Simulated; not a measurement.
# How long does r²SCAN take for Si3H4ClF?

Si3H4ClF has 9 atoms, and is taken here as neutral and with spin multiplicity 1. A run at the r²SCAN-D4/def2-SVP level (106 basis functions) took 2.2 s, on 1 thread of an Intel Xeon 6975P-C (Granite Rapids). Every run below took under ten seconds.

Neighbour distances: Si–Cl 2.09 Å, Si–Si 2.30 Å, Si–F 1.64 Å, Si–H 1.47 to 1.52 Å. No bond of normal length joins Si2H2ClF and SiH2, which come within 2.52 Å. Single points, computed with an electronic-structure code. Each run used 1 thread of an Intel Xeon 6975P-C (Granite Rapids).

| Method | Basis | Energy (hartree) | HOMO–LUMO gap (eV) | Wall time | Notes |
| --- | --- | --- | --- | --- | --- |
| r²SCAN-D4 | def2-SVP (106 functions) | −1430.22770 | 1.41 | 2.2 s | no search from other starts |
| HF | STO-3G (45 functions) | −1411.67517 | – | 0.22 s |  |

No cost ratio is given, since the runs differ in settings.

The r²SCAN-D4/def2-SVP run was launched with `dft run input.yaml --threads 1 --pin off --max-ram 2610MiB --events-out events.jsonl --progress --plain --runs-dir runs`.

Times are wall-clock times, each measured once on a shared host, where other jobs can slow it. The times of the program are those of a development build of December 2026. Unless noted, its times include a search for a lower state from other starts. The results hold for the settings shown, and need not be converged.
